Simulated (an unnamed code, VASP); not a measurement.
# What r²SCAN cost for GeTeI6

The system is a crystal of composition GeTeI6. A relaxation of cell and atoms at the r²SCAN+rVV10 level (8 atoms, 4×4×4 k mesh) took 99 s in the unnamed code, on 4 threads of an Arm Neoverse V1.

Starting cell: 8 atoms, space group R-3m, edges of 8.391 Å, angles of 112°, 50.91 Å³ per atom. Relaxation of cell and atoms, run with the unnamed code. Settings: plane waves to 500 eV with PAW; a 4×4×4 k mesh; no spin polarisation. r²SCAN+rVV10 took 99 s on 4 threads of an Arm Neoverse V1. Result: relaxed volume 51.65 Å³/atom, gap 1.13 eV.

The cell is the same as at the start above. Single point with forces and stress, run with VASP 6.6.1. Settings: plane waves to 500 eV with PAW (Ge_d, I, Te); a 4×4×4 k mesh; no spin polarisation. PBEsol result: gap 0.93 eV, pressure 0.0 GPa.

The r²SCAN+rVV10 run was launched with `dft run input.yaml --threads 4 --pin off --max-ram 4608MiB --backend cpu --events-out ev --progress --plain --runs-dir out`.

Each time is the wall time of a single run on a shared host, where other jobs can slow it. The times of the unnamed code are those of a development build of December 2026. Gaps are read on the k mesh, which can miss the band edges. The results hold for the settings shown, and need not be converged.
